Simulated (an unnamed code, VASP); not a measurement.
# Cs2NaP at 2 levels of theory: results, times and hardware

The system is a crystal of composition Cs2NaP. A relaxation of cell and atoms at the r²SCAN+rVV10 level (4 atoms, 6×6×2 k mesh) finished in 1.7 min in the unnamed code, on 2 threads of an Arm Neoverse V2.

Starting cell: 4 atoms, space group P3m1, edges of 4.817, 4.817 and 10.523 Å, angles of 90°, 90° and 120°, 52.85 Å³ per atom. Relaxation of cell and atoms, computed with the unnamed code. Settings: plane waves to 500 eV with PAW; a 6×6×2 k mesh; no spin polarisation. r²SCAN+rVV10 took 1.7 min on 2 threads of an Arm Neoverse V2. Result: relaxed volume 54.23 Å³/atom, no gap.

Another cell: 8 atoms, edges of 10.086, 5.060 and 8.560 Å, angles of 89.9°, 73.3° and 120°, 44.58 Å³ per atom. Single point with forces, stress and fields on a grid, computed with VASP 6.6.1. Settings: plane waves to 500 eV with PAW (Cs_sv, Na_pv, P); a 4×4×2 k mesh; no spin polarisation; PBEsol. Result: gap 0.04 eV, pressure 0.1 GPa, largest force 0.015 eV/Å.

The r²SCAN+rVV10 run was launched with `dft run input.yaml --threads 2 --pin off --max-ram 2211MiB --backend cpu --events-out ev --progress --plain --runs-dir out`.

Times are wall-clock times, each measured once on a host shared with other jobs, which makes it rough. The times of the unnamed code are those of a development build of December 2026. Gaps are read on the k mesh, which can miss the band edges. Results belong to these settings; their convergence is not shown here.
